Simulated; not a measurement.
# Timings for LiSnI3: PBEsol and r²SCAN

The system is a crystal of composition LiSnI3. A relaxation of cell and atoms at the r²SCAN level (5 atoms, 4×4×4 k mesh) took 76 s, on 1 thread of an Intel Xeon Platinum 8259CL (Cascade Lake). Every run below took under five minutes.

Starting cell: 5 atoms, space group Pm-3m, edges of 5.592 Å, angles of 90°, 34.97 Å³ per atom. Relaxation of cell and atoms, run with an electronic-structure code. Settings: plane waves to 500 eV with PAW; a 4×4×4 k mesh; no spin polarisation. r²SCAN took 76 s on 1 thread of an Intel Xeon Platinum 8259CL (Cascade Lake). Result: relaxed volume 46.85 Å³/atom, gap 0.33 eV.

Starting cell: 5 atoms, space group Pm-3m, edges of 5.511 Å, angles of 90°, 33.47 Å³ per atom. Relaxation of cell and atoms, computed with an electronic-structure code. Settings: plane waves to 420 eV with PAW; a 4×4×4 k mesh; no spin polarisation. PBEsol took 28 s on 1 thread of an Arm Neoverse V1. Result: relaxed volume 44.65 Å³/atom, no gap.

The r²SCAN run was launched with `dft run input.yaml --threads 1 --pin off --max-ram 2560MiB --backend cpu --events-out ev --progress --plain --runs-dir out`.

Times are wall-clock times, each measured once on a host shared with other jobs, which makes it rough. The times of the program are those of a development build of December 2026. Gaps are read on the k mesh, which can miss the band edges. The results hold for the settings shown, and need not be converged.
